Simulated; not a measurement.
# What r²SCAN and CCSD(T) cost for C2H10BGaSi

C2H10BGaSi (SMILES B[CH2][Ga]([CH3])[SiH3]) has 15 atoms, and is taken here as neutral and with spin multiplicity 1. A run at the CCSD(T)/def2-SVP level (142 basis functions) needed 52 s, on 2 threads of an Intel Xeon at 2.5 GHz (Skylake/Cascade Lake). Every run below took under a minute.

Neighbour distances include: Ga–Si 2.41 Å, Ga–C 1.97 to 2.04 Å, B–C 1.51 Å, Si–H 1.50 Å. Single points, run with an electronic-structure code. Hardware for each run: 2 threads of an Intel Xeon at 2.5 GHz (Skylake/Cascade Lake).

| Method | Basis | Energy (hartree) | Correlation energy (hartree) | Wall time | Notes |
| --- | --- | --- | --- | --- | --- |
| MP2 | def2-TZVPP (323 functions) | −2319.27964 | −0.82392 | 26 s | 17 frozen orbitals |
| CCSD(T) | def2-SVP (142 functions) | −2318.77312 | −0.78289 | 52 s | 17 frozen orbitals |

No ratio is drawn from the two times, since the runs differ in settings.

Another geometry was used too. Neighbour distances include: Ga–Si 2.43 Å, Ga–C 2.07 to 2.11 Å, B–C 1.52 Å, Si–H 1.48 Å. Single point, computed with an electronic-structure code. Settings: def2-SVP (142 functions); no search from other starts. r²SCAN-D4 took 5.7 s on 2 threads of an Intel Xeon at 2.5 GHz (Skylake/Cascade Lake). Result: energy −2320.88014 hartree, HOMO–LUMO gap 4.22 eV.

The CCSD(T)/def2-SVP run was launched with `dft run input.yaml --threads 2 --pin off --max-ram 5220MiB --events-out events.jsonl --progress --plain --runs-dir runs`.

Each time is the wall time of a single run on a shared host, where other jobs can slow it. The program was a development build of December 2026, and later builds may differ in speed. Unless noted, its times include a search for a lower state from other starts. Results belong to these settings; their convergence is not shown here.
